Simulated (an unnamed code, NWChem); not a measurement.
AlI at 3 levels of theory: results, times and hardware

AlI has 2 atoms, and is taken here with a charge of −1 and with spin multiplicity 2. A run at the CCSD/x2c-TZVPall level (97 basis functions) took 42 s in the unnamed code, on 1 thread of an Arm Neoverse V2.

Neighbour distances: Al–I 2.54 Å. Single point with forces, run with the unnamed code. Settings: x2c-TZVPall (97 functions); unrestricted. CCSD (23 frozen orbitals) took 42 s on 1 thread of an Arm Neoverse V2. Result: energy −7355.81712 hartree, correlation energy −0.54816 hartree.

The geometry is the same as above. Single point, run with NWChem 7.3.0. Settings: 6-31G*/LANL2DZ (27 functions); unrestricted; core potential; Cartesian functions; PBE-QIDH (5 frozen orbitals). Result: energy −254.01691 hartree.

The highest filled level lies above zero in at least one run, where the extra charge is then held only by the finite basis.

Another geometry was used too. Neighbour distances: Al–I 2.55 Å. Single point, run with the unnamed code. Settings: ANO-RCC-VTZP (102 functions); unrestricted. B3LYP5 took 9.5 s on 2 threads of an AMD EPYC 7R13 (Zen 3). Result: energy −7358.39610 hartree.

The CCSD/x2c-TZVPall run was launched with:
    dft run job.yaml --threads 1 --pin off --max-ram 2610MiB --events-out events.jsonl --progress --plain --runs-dir runs

Times are wall-clock times, each measured once on a shared host, where other jobs can slow it. The unnamed code was a development build of December 2026, and later builds may differ in speed. Unless noted, its times include a search for a lower state from other starts. Results belong to these settings; their convergence is not shown here.
